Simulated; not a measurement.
# C4H4ClFO2: results and run times by method

C4H4ClFO2 (SMILES O=C1OCC1C(F)Cl) has 12 atoms, and is taken here as neutral and with spin multiplicity 1. A run at the CCSD(T)/def2-SVP level (136 basis functions) finished in 28 s, on 4 threads of an Arm Neoverse V1.

Neighbour distances include: C–Cl 1.80 Å, C–F 1.36 Å, C–O 1.19 to 1.46 Å, C–C 1.51 to 1.54 Å. Single points, computed with an electronic-structure code. Each run used 4 threads of an Arm Neoverse V1.

| Method | Basis | Energy (hartree) | Correlation energy (hartree) | Wall time | Notes |
| --- | --- | --- | --- | --- | --- |
| MP2 | def2-TZVPP (315 functions) | −864.15907 | −1.54076 | 7.8 s | 12 frozen orbitals |
| CCSD(T) | def2-SVP (136 functions) | −863.26925 | −1.29181 | 28 s | 12 frozen orbitals |

No ratio is drawn from the two times, since the runs differ in settings.

Another geometry was used too. Neighbour distances include: C–Cl 1.80 Å, C–F 1.35 Å, C–O 1.18 to 1.44 Å, C–C 1.52 to 1.54 Å. Single point, run with an electronic-structure code. Settings: def2-SVP (136 functions); no search from other starts. r²SCAN-D4 took 1.8 s on 4 threads of an Arm Neoverse V1. Result: energy −864.62121 hartree.

The CCSD(T)/def2-SVP run was launched with `dft run input.yaml --threads 4 --pin off --max-ram 7830MiB --events-out events.jsonl --progress --plain --runs-dir runs`.

Times are wall-clock times, each measured once on a host shared with other jobs, which makes it rough. The times of the program are those of a development build of December 2026. Unless noted, its times include a search for a lower state from other starts. Results belong to these settings; their convergence is not shown here.
